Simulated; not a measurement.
# What PBE and CCSD(T) cost for C2H4OSi

C2H4OSi has 8 atoms, and is taken here as neutral and with spin multiplicity 1. A run at the CCSD(T)/def2-TZVPP level (191 basis functions) finished in 22 s, on 2 threads of an Intel Xeon 6975P-C (Granite Rapids).

Neighbour distances: Si–O 1.99 Å, Si–C 1.73 Å, C–O 1.22 Å, C–H 1.09 to 1.10 Å. Single points, run with an electronic-structure code. Settings: def2-TZVPP (191 functions). Each one ran with 2 threads of an Intel Xeon 6975P-C (Granite Rapids).
- PBE-D4: 1.7 s; energy −442.97876 hartree
- r²SCAN-D4: 3.3 s; energy −443.18813 hartree
- B3LYP-D4: 2.5 s; energy −443.33813 hartree
- PBE0-D4: 1.9 s; energy −443.00250 hartree, HOMO–LUMO gap 3.02 eV
- ωB97M-V: 4.7 s; energy −443.22388 hartree
- CCSD(T) (8 frozen orbitals): 22 s; energy −442.55359 hartree, correlation energy −0.73118 hartree

At the same numerical settings on the same kind of machine, r²SCAN-D4 took about 2.0 times as long as PBE-D4, ωB97M-V about 2.8 times and CCSD(T) about 13 times.

The CCSD(T) run was launched with `dft run in.yaml --threads 2 --pin off --events-out ev --progress --plain --max-ram 4352MiB`.

Each time is the wall time of a single run on a host shared with other jobs, which makes it rough. The times of the program are those of a development build of December 2026. Unless noted, its times include a search for a lower state from other starts. The results hold for the settings shown, and need not be converged.
